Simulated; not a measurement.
# The cost of calculations on InSiN2H7O

InSiN2H7O has 12 atoms, and is taken here as neutral and with spin multiplicity 1. A run at the r²SCAN-D4/def2-SVP level (121 basis functions) needed 1.9 s, on 2 threads of an Intel Xeon 6975P-C (Granite Rapids). Every run below took under ten seconds.

Neighbour distances include: In–Si 3.12 Å, In–O 2.02 Å, In–N 2.40 Å, Si–O 1.59 Å. Single points, computed with an electronic-structure code. Each one ran with 2 threads of an Intel Xeon 6975P-C (Granite Rapids).
- r²SCAN-D4 (def2-SVP, 121 functions; no search from other starts; core potential): 1.9 s; energy −668.30285 hartree, HOMO–LUMO gap 5.61 eV
- HF (STO-3G, 58 functions): 0.61 s; energy −6153.93531 hartree

No cost ratio is given, since the runs differ in settings.

The r²SCAN-D4/def2-SVP run was launched with `dft run input.yaml --threads 2 --pin off --max-ram 5220MiB --events-out events.jsonl --progress --plain --runs-dir runs`.

Each time is the wall time of a single run on a host shared with other jobs, which makes it rough. The times of the program are those of a development build of December 2026. Unless noted, its times include a search for a lower state from other starts. Results belong to these settings; their convergence is not shown here.
